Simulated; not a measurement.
# How long does CCSD(T) take for C5H7F?

C5H7F (SMILES C=CC1CC1F) has 13 atoms, and is taken here as neutral and with spin multiplicity 1. A run at the CCSD(T)/def2-SVP level (119 basis functions) needed 21 s, on 2 threads of an Arm Neoverse V2. Every run below took under a minute.

Neighbour distances: C–F 1.36 Å, C–C 1.34 to 1.53 Å, C–H 1.09 to 1.10 Å. Single points, computed with an electronic-structure code. Each run used 2 threads of an Arm Neoverse V2.
- MP2 (def2-TZVPP, 284 functions; 6 frozen orbitals): 8.4 s; energy −293.97158 hartree, correlation energy −1.06699 hartree
- CCSD(T) (def2-SVP, 119 functions; 6 frozen orbitals): 21 s; energy −293.50787 hartree, correlation energy −0.93956 hartree

No ratio is drawn from the two times, since the runs differ in settings.

Another geometry was used too. Neighbour distances: C–F 1.37 Å, C–C 1.32 to 1.51 Å, C–H 1.08 Å. Single point, computed with an electronic-structure code. Settings: def2-SVP (119 functions); no search from other starts. r²SCAN-D4 took 2.2 s on 2 threads of an Arm Neoverse V2. Result: energy −294.13373 hartree, HOMO–LUMO gap 5.75 eV.

The CCSD(T)/def2-SVP run was launched with `dft run input.yaml --threads 2 --pin off --max-ram 5220MiB --events-out events.jsonl --progress --plain --runs-dir runs`.

Times are wall-clock times, each measured once on a shared host, where other jobs can slow it. The program was a development build of December 2026, and later builds may differ in speed. Unless noted, its times include a search for a lower state from other starts. The results hold for the settings shown, and need not be converged.
